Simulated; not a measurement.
# Nb4B4: results and run times by method

Nb4B4 has 8 atoms, and is taken here as neutral and with spin multiplicity 3, which need not be its ground state. A run at the MP2/def2-TZVP level (284 basis functions) finished in 21 s, on 4 threads of an AMD EPYC 9R45 (Zen 5), building on an earlier run. Every run below took under five minutes.

Neighbour distances: Nb–Nb 2.59 to 2.94 Å, Nb–B 2.09 to 2.25 Å, B–B 1.65 Å. Single points, computed with an electronic-structure code. Settings: unrestricted; no search from other starts. Each one ran with 4 threads of an AMD EPYC 9R45 (Zen 5).

| Method | Basis | Energy (hartree) | Correlation energy (hartree) | Wall time | Notes |
| --- | --- | --- | --- | --- | --- |
| PBE-D4 | def2-TZVP (284 functions) | −327.18796 | – | 6.5 s | core potential; started from an earlier run |
| r²SCAN-D4 | def2-TZVP (284 functions) | −327.25475 | – | 14 s | core potential; started from an earlier run |
| HF | STO-3G (128 functions) | −14961.17654 | – | 18 s |  |
| BHLYP-D4 | def2-TZVP (284 functions) | −326.57385 | – | 65 s | core potential; started from an earlier run |
| PBE0-D4 | def2-TZVP (284 functions) | −326.99334 | – | 16 s | core potential; started from an earlier run |
| B2PLYP | def2-TZVP (284 functions) | −326.74212 | – | 24 s | 4 frozen orbitals; core potential; started from an earlier run |
| MP2 | def2-TZVP (284 functions) | −325.89427 | −2.05270 | 21 s | 4 frozen orbitals; core potential; started from an earlier run |

No ratio to PBE-D4/def2-TZVP is drawn for the higher levels, because of a start from an earlier run. ⟨S²⟩ of the unrestricted determinant reaches 6.61, against 2.00 for a pure spin state.

The MP2/def2-TZVP run was launched with `dft run in.yaml --threads 4 --pin off --events-out ev --progress --plain --max-ram 4787MiB`.

Each time is the wall time of a single run on a host shared with other jobs, which makes it rough. The times of the program are those of a development build of December 2026. The results hold for the settings shown, and need not be converged.
